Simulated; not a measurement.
# What PBE and r²SCAN cost for NbO3

The system is a crystal of composition NbO3. A run at the r²SCAN level (4 atoms, 10×10×10 k mesh) took 27 s, on 1 thread of an Intel Xeon Platinum 8488C (Sapphire Rapids).

Cell: 4 atoms, space group P4mm, edges of 3.986, 3.986 and 4.001 Å, angles of 90°, 15.89 Å³ per atom. Single points with forces and stress, computed with an electronic-structure code. Settings: no spin polarisation.

| Method | Basis | k mesh | Gap (eV) | Pressure (GPa) | Largest force (eV/Å) | Wall time | Hardware | Notes |
| --- | --- | --- | --- | --- | --- | --- | --- | --- |
| LDA | all-electron LAPW | 7×7×7 | none | −12.1 | 0.259 | 32 s | 2 threads, Arm Neoverse V2 |  |
| PBE | all-electron LAPW | 7×7×7 | none | −4.9 | 0.234 | 28 s | 2 threads, Arm Neoverse V2 |  |
| r²SCAN | PAW, 500 eV | 10×10×10 | none | −8.3 | 0.288 | 27 s | 1 thread, Intel Xeon Platinum 8488C (Sapphire Rapids) | also fields on a grid |

No ratio to PBE is drawn for r²SCAN, since the runs differ in hardware and settings.

The r²SCAN run was launched with `dft run input.yaml --threads 1 --pin off --max-ram 2560MiB --backend cpu --events-out ev --progress --plain --runs-dir out`.

Times are wall-clock times, each measured once on a shared host, where other jobs can slow it. The program was a development build of December 2026, and later builds may differ in speed. Results belong to these settings; their convergence is not shown here.
